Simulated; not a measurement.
# CH2OSe at 11 levels of theory: results, times and hardware

CH2OSe (SMILES [C-]#[O+].[SeH2]) has 5 atoms, and is taken here as neutral and with spin multiplicity 1. A run at the CCSD(T)/def2-TZVPPD level (168 basis functions) took 43 s, on 2 threads of an Arm Neoverse V1. Every run below took under a minute.

Neighbour distances: C–O 1.12 Å, Se–H 1.47 Å. No bond of normal length joins CO and H2Se, which come within 3.35 Å. Single points, computed with an electronic-structure code. Hardware for each run: 2 threads of an Arm Neoverse V1.

| Method | Basis | Energy (hartree) | Correlation energy (hartree) | HOMO–LUMO gap (eV) | Wall time | Notes |
| --- | --- | --- | --- | --- | --- | --- |
| BLYP-D4 | def2-TZVPPD (168 functions) | −2516.13710 | – | – | 1.9 s |  |
| PBE-D4 | def2-TZVPPD (168 functions) | −2515.62226 | – | – | 1.6 s |  |
| B97M-V | def2-TZVPPD (168 functions) | −2515.65373 | – | – | 7.0 s |  |
| r²SCAN-D4 | def2-TZVPPD (168 functions) | −2516.03689 | – | – | 3.2 s |  |
| HF | STO-3G (30 functions) | −2485.91586 | – | – | 0.10 s |  |
| B3LYP-D4 | def2-TZVPPD (168 functions) | −2516.15716 | – | – | 2.7 s |  |
| PBE0-D4 | def2-TZVPPD (168 functions) | −2515.69748 | – | 6.17 | 2.4 s |  |
| ωB97M-V | def2-TZVPPD (168 functions) | −2515.94644 | – | – | 7.0 s |  |
| B2PLYP | def2-TZVPPD (168 functions) | −2515.65935 | – | – | 4.1 s | 11 frozen orbitals |
| MP2 | def2-QZVPPD (293 functions) | −2514.81531 | −0.97278 | – | 11 s | 11 frozen orbitals |
| CCSD(T) | def2-TZVPPD (168 functions) | −2514.47893 | −0.68843 | – | 43 s | 11 frozen orbitals |

On like hardware and at like settings, ωB97M-V/def2-TZVPPD took about 4.4 times as long as PBE-D4/def2-TZVPPD, B2PLYP/def2-TZVPPD about 2.5 times and CCSD(T)/def2-TZVPPD about 27 times. No ratio to PBE-D4/def2-TZVPPD is drawn for MP2/def2-QZVPPD, since the runs differ in settings.

The CCSD(T)/def2-TZVPPD run was launched with `dft run in.yaml --threads 2 --pin off --events-out ev --progress --plain --max-ram 5222MiB`.

Each time is the wall time of a single run on a host shared with other jobs, which makes it rough. The program was a development build of December 2026, and later builds may differ in speed. Unless noted, its times include a search for a lower state from other starts. The results hold for the settings shown, and need not be converged.
